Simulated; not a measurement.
# The cost of calculations on Sn2H6OF

Sn2H6OF has 10 atoms, and is taken here with a charge of +1 and with spin multiplicity 1. A run at the r²SCAN-D4/def2-SVP level (110 basis functions) finished in 2.0 s, on 2 threads of an Intel Xeon Platinum 8259CL (Cascade Lake). Every run below took under ten seconds.

Neighbour distances: Sn–F 2.12 Å, Sn–O 2.19 to 2.52 Å, Sn–H 2.09 Å, O–H 0.96 Å. No bond of normal length joins its 5 pieces, which come within 0.87 Å. Single points, run with an electronic-structure code. Hardware for each run: 2 threads of an Intel Xeon Platinum 8259CL (Cascade Lake).
- r²SCAN-D4 (def2-SVP, 110 functions; no search from other starts; core potential): 2.0 s; energy −606.93316 hartree, HOMO–LUMO gap 2.60 eV
- HF (STO-3G, 70 functions): 1.5 s; energy −12101.60077 hartree

No ratio is drawn from the two times, since the runs differ in settings.

The r²SCAN-D4/def2-SVP run was launched with `dft run input.yaml --threads 2 --pin off --max-ram 4350MiB --events-out events.jsonl --progress --plain --runs-dir runs`.

Each time is the wall time of a single run on a shared host, where other jobs can slow it. The program was a development build of December 2026, and later builds may differ in speed. Unless noted, its times include a search for a lower state from other starts. The results hold for the settings shown, and need not be converged.
